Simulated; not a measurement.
Timings for ScTa7O20: PBEsol, HSE06 and more

The system is a supercell of composition ScTa7O20 with a charge of −2 per cell. A run at the HSE06 level (28 atoms, 1×1×1 shifted k mesh) finished in 43 s, on 8 threads of an Intel Xeon Platinum 8259CL (Cascade Lake), building on an earlier run. Every run below took under a minute.

Cell: 28 atoms, edges of 12.505, 6.727 and 13.272 Å, angles of 68.6°, 30.1° and 81.3°, 17.42 Å³ per atom. Single points with forces, run with an electronic-structure code. Settings: a 1×1×1 shifted k mesh; no spin polarisation.

Method  Basis                         Gap (eV)  Largest force (eV/Å)  Wall time  Hardware                                              Notes
PBEsol  PAW (an earlier set), 550 eV  3.61      0.026                 2.8 s      1 × NVIDIA H100 + 2 threads, AMD EPYC 7R13 (Zen 3)
r²SCAN  PAW (an earlier set), 500 eV  4.07      0.246                 3.5 s      1 × NVIDIA H100 + 2 threads, AMD EPYC 7R13 (Zen 3)
HSE06   PAW (an earlier set), 420 eV  5.13      0.498                 43 s       8 threads, Intel Xeon Platinum 8259CL (Cascade Lake)  started from an earlier run; also populations and analysis of states
HSE06   PAW (an earlier set), 420 eV  5.13      0.498                 13 s       1 × NVIDIA H100 + 2 threads, AMD EPYC 7R13 (Zen 3)    started from an earlier run; also populations and analysis of states

No ratio to PBEsol is drawn for r²SCAN, HSE06 (CPU) or HSE06 (GPU), since the runs differ in hardware or settings.

The HSE06 (CPU) run was launched with:
    dft run input.yaml --threads 8 --pin off --max-ram 19783MiB --backend cpu --events-out ev --progress --plain --runs-dir out

Each time is the wall time of a single run on a host shared with other jobs, which makes it rough. Other jobs may have used the GPU too. The times of the program are those of a development build of December 2026. Gaps lie between the cell's highest filled and lowest empty level on the k mesh. The 1×1×1 mesh is coarse, and a denser one would cost more. Results belong to these settings; their convergence is not shown here.
